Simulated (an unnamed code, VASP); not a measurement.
# Timings for CuAl3: PBE, HSE06 and more

The system is a crystal of composition CuAl3. A run at the HSE06 level (4 atoms, 10×10×4 k mesh) needed 13 min in the unnamed code, on 2 threads of an Arm Neoverse V1.

Cell: 4 atoms, space group P4/mmm, edges of 2.803, 2.803 and 7.676 Å, angles of 90°, 15.08 Å³ per atom. Single points with forces and stress, run with the unnamed code. Settings: no spin polarisation.
- PBE (plane waves to 420 eV with PAW; 18×18×8 mesh): 6.7 s on 1 thread of an Intel Xeon 6975P-C (Granite Rapids); no gap, pressure 0.0 GPa, largest force 0.035 eV/Å
- r²SCAN (plane waves to 500 eV with PAW; 16×16×6 mesh; also bands on a path, DOS, Bader charges, populations and fields on a grid): 2.4 min on 1 thread of an Intel Xeon Platinum 8259CL (Cascade Lake); no gap, pressure −3.3 GPa, largest force 0.067 eV/Å
- HSE06 (plane waves to 420 eV with PAW; 10×10×4 mesh; also bands on a path, DOS, populations and fields on a grid): 13 min on 2 threads of an Arm Neoverse V1; no gap, pressure −0.7 GPa, largest force 0.076 eV/Å
- PBE0 (plane waves to 420 eV with PAW; 10×10×4 mesh; also DOS, populations and fields on a grid): 2.1 min on 2 threads of an Arm Neoverse V1; no gap, pressure −1.1 GPa, largest force 0.083 eV/Å

No ratio to PBE is drawn for r²SCAN, HSE06 or PBE0, since the runs differ in hardware and settings.

Starting cell: 4 atoms, space group P4/mmm, edges of 2.778, 2.778 and 7.513 Å, angles of 90°, 14.50 Å³ per atom. Relaxations of cell and atoms, run with VASP 6.6.1. Settings: plane waves to 600 eV with PAW (Al, Cu); an 8×8×3 k mesh; no spin polarisation. Each one ran with 1 MPI rank on an AMD EPYC 9R45 (Zen 5).
- LDA: relaxed volume 14.35 Å³/atom, no gap
- r²SCAN: relaxed volume 14.65 Å³/atom, no gap

The cell relaxes to 14.65 Å³ per atom with r²SCAN, against 14.35 with LDA.

The HSE06 run was launched with `dft run input.yaml --threads 2 --pin off --max-ram 5120MiB --backend cpu --events-out ev --progress --plain --runs-dir out`.

Times are wall-clock times, each measured once on a shared host, where other jobs can slow it. The unnamed code was a development build of December 2026, and later builds may differ in speed. Results belong to these settings; their convergence is not shown here.
